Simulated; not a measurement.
CH7AsOSi at 11 levels of theory: results, times and hardware

CH7AsOSi has 11 atoms, and is taken here as neutral and with spin multiplicity 1. A run at the CCSD(T)/def2-TZVPP level (250 basis functions) needed 1.8 min, on 8 threads of an Arm Neoverse V1. Every run below took under five minutes.

Neighbour distances include: Si–As 2.36 Å, Si–O 1.64 Å, C–O 1.41 Å, As–H 1.52 Å. The geometry need not be a minimum. Single points, run with an electronic-structure code. Hardware for each run: 8 threads of an Arm Neoverse V1.

Method     Basis                       Energy (hartree)  Correlation energy (hartree)  HOMO–LUMO gap (eV)  Wall time  Notes
LDA        def2-TZVPP (250 functions)  −2637.59771       –                             –                   0.80 s
PBE-D4     def2-TZVPP (250 functions)  −2642.37369       –                             –                   1.3 s
B97M-V     def2-TZVPP (250 functions)  −2642.48869       –                             –                   6.0 s
r²SCAN-D4  def2-TZVPP (250 functions)  −2642.90092       –                             –                   2.8 s
B3LYP-D4   def2-TZVPP (250 functions)  −2643.08351       –                             –                   1.7 s
PBE0-D4    def2-TZVPP (250 functions)  −2642.47729       –                             7.48                2.0 s
ωB97M-V    def2-TZVPP (250 functions)  −2642.79161       –                             –                   5.5 s
B2PLYP     def2-TZVPP (250 functions)  −2642.41331       –                             –                   3.3 s      16 frozen orbitals
MP2        def2-QZVPP (483 functions)  −2641.23009       −1.13633                      –                   14 s       16 frozen orbitals
RPA@PBE    def2-TZVPP (250 functions)  −2641.31500       −1.34528                      –                   3.1 s      16 frozen orbitals
CCSD(T)    def2-TZVPP (250 functions)  −2640.91979       −0.88632                      –                   1.8 min    16 frozen orbitals

At the same numerical settings on the same kind of machine, B2PLYP/def2-TZVPP took about 2.5 times as long as PBE-D4/def2-TZVPP, RPA@PBE/def2-TZVPP about 2.4 times and CCSD(T)/def2-TZVPP about 82 times. No ratio to PBE-D4/def2-TZVPP is drawn for MP2/def2-QZVPP, since the runs differ in settings.

The CCSD(T)/def2-TZVPP run was launched with:
    dft run in.yaml --threads 8 --pin off --events-out ev --progress --plain --max-ram 19148MiB

Each time is the wall time of a single run on a shared host, where other jobs can slow it. The times of the program are those of a development build of December 2026. Unless noted, its times include a search for a lower state from other starts. Results belong to these settings; their convergence is not shown here.
